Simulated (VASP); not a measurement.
# BaAlGeH at 2 levels of theory: results, times and hardware

The system is a periodic cell of composition BaAlGeH. A run at the r²SCAN level (8 atoms, 3×5×3 shifted k mesh) finished in 10 min in VASP, with 1 MPI rank on an Intel Xeon Platinum 8259CL (Cascade Lake).

Cell: 8 atoms, space group P1, edges of 6.635, 4.564 and 6.905 Å, angles of 67.9°, 99.1° and 72.3°, 21.94 Å³ per atom. Single points with forces and stress, run with VASP 6.6.1. Settings: plane waves to 520 eV with PAW (Al, Ba_sv, Ge_d, H); a 3×5×3 shifted k mesh; no spin polarisation. Each one ran with 1 MPI rank on an Intel Xeon Platinum 8259CL (Cascade Lake).
- LDA: 2.1 min; gap 0.55 eV, pressure −3.3 GPa, largest force 1.225 eV/Å
- r²SCAN: 10 min; gap 0.80 eV, pressure −0.5 GPa, largest force 1.357 eV/Å

No cost ratio is given, since the runs differ in settings. From LDA to r²SCAN the gap goes from 0.55 to 0.80 eV. The forces show that the atoms are well away from equilibrium. The time of r²SCAN includes a first step with PBE, which took 2.0 min.

Each step of the r²SCAN run was launched with `mpirun -np 1 vasp_std > vasp.out`.

Times are wall-clock times, each measured once on a shared host, where other jobs can slow it. Gaps are read on the k mesh, which can miss the band edges. The results hold for the settings shown, and need not be converged.
